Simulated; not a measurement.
How long does r²SCAN take for CH2MgNSi?

CH2MgNSi (SMILES [C]1[N][SiH][MgH]1) has 6 atoms, and is taken here as neutral and with spin multiplicity 2. A run at the r²SCAN-D4/def2-SVP level (74 basis functions) needed 2.0 s, on 2 threads of an Intel Xeon at 2.7 GHz. Every run below took under ten seconds.

Neighbour distances include: Mg–Si 2.50 Å, Si–N 1.82 Å, Mg–C 2.24 Å, C–N 1.19 Å. Single points, computed with an electronic-structure code. Settings: unrestricted. Each run used 2 threads of an Intel Xeon at 2.7 GHz.

Method     Basis                    Energy (hartree)  Wall time  Notes
r²SCAN-D4  def2-SVP (74 functions)  −583.18748        2.0 s      no search from other starts
HF         STO-3G (30 functions)    −574.92315        0.49 s

No cost ratio is given, since the runs differ in settings.

The r²SCAN-D4/def2-SVP run was launched with:
    dft run input.yaml --threads 2 --pin off --max-ram 4350MiB --events-out events.jsonl --progress --plain --runs-dir runs

Each time is the wall time of a single run on a shared host, where other jobs can slow it. The program was a development build of December 2026, and later builds may differ in speed. Unless noted, its times include a search for a lower state from other starts. The results hold for the settings shown, and need not be converged.
